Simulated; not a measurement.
# MoH2O4 at 2 levels of theory: results, times and hardware

The system is a periodic cell of composition MoH2O4. A run at the r²SCAN level (14 atoms, 6×4×3 k mesh) needed 66 s, on 1 thread of an Arm Neoverse V1.

Cell: 14 atoms, space group P-1, edges of 3.691, 6.462 and 7.434 Å, angles of 64.6°, 80.2° and 76.5°, 11.08 Å³ per atom. Single points with forces, stress, populations and field gradients, run with an electronic-structure code. Settings: a 6×4×3 k mesh; no spin polarisation. Each one ran with 1 thread of an Arm Neoverse V1.
- PBE (plane waves to 420 eV with PAW): 27 s; gap 3.23 eV, pressure 5.0 GPa, largest force 0.792 eV/Å
- r²SCAN (plane waves to 500 eV with PAW; also fields on a grid): 66 s; gap 3.59 eV, pressure 0.7 GPa, largest force 0.184 eV/Å

No cost ratio is given, since the runs differ in settings.

The r²SCAN run was launched with `dft run input.yaml --threads 1 --pin off --max-ram 2560MiB --backend cpu --events-out ev --progress --plain --runs-dir out`.

Times are wall-clock times, each measured once on a shared host, where other jobs can slow it. The times of the program are those of a development build of December 2026. Gaps are read on the k mesh, which can miss the band edges. The results hold for the settings shown, and need not be converged.
